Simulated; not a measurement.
Timings for BaSr7Zr8O24: PBEsol and HSE06

The system is a supercell of composition BaSr7Zr8O24. A relaxation of the atoms at the HSE06 level (40 atoms, 1×1×1 shifted k mesh) took 20 s, on one NVIDIA GB300 GPU and 8 threads of an Arm Neoverse V2. Every run below took under a minute.

Starting cell: 40 atoms, edges of 8.260 Å, angles of 90°, 14.09 Å³ per atom. Relaxation of the atoms, computed with an electronic-structure code. Further output: populations and analysis of states. Settings: plane waves to 420 eV with PAW; a 1×1×1 shifted k mesh; no spin polarisation; symmetry off. HSE06 took 20 s on one NVIDIA GB300 GPU and 8 threads of an Arm Neoverse V2. Result: gap 5.86 eV.

Starting cell: 40 atoms, edges of 8.260 Å, angles of 90°, 14.09 Å³ per atom. Its atoms' positions may differ from those above. Relaxation of the atoms, run with an electronic-structure code. Further output: populations. Settings: plane waves to 420 eV with PAW; a 1×1×1 shifted k mesh; no spin polarisation; symmetry off. PBEsol took 8.1 s on one NVIDIA GB300 GPU and 8 threads of an Arm Neoverse V2. Result: gap 4.20 eV.

The HSE06 run was launched with:
    dft run in.yaml --threads 8 --pin off --max-ram 118750MiB --runs-dir r --events-out ev --progress --plain --backend cuda --devices 0,

Times are wall-clock times, each measured once on a host shared with other jobs, which makes it rough. Other jobs may have used the GPU too. The program was a development build of December 2026, and later builds may differ in speed. Gaps lie between the cell's highest filled and lowest empty level on the k mesh. The 1×1×1 mesh is coarse, and a denser one would cost more. Results belong to these settings; their convergence is not shown here.
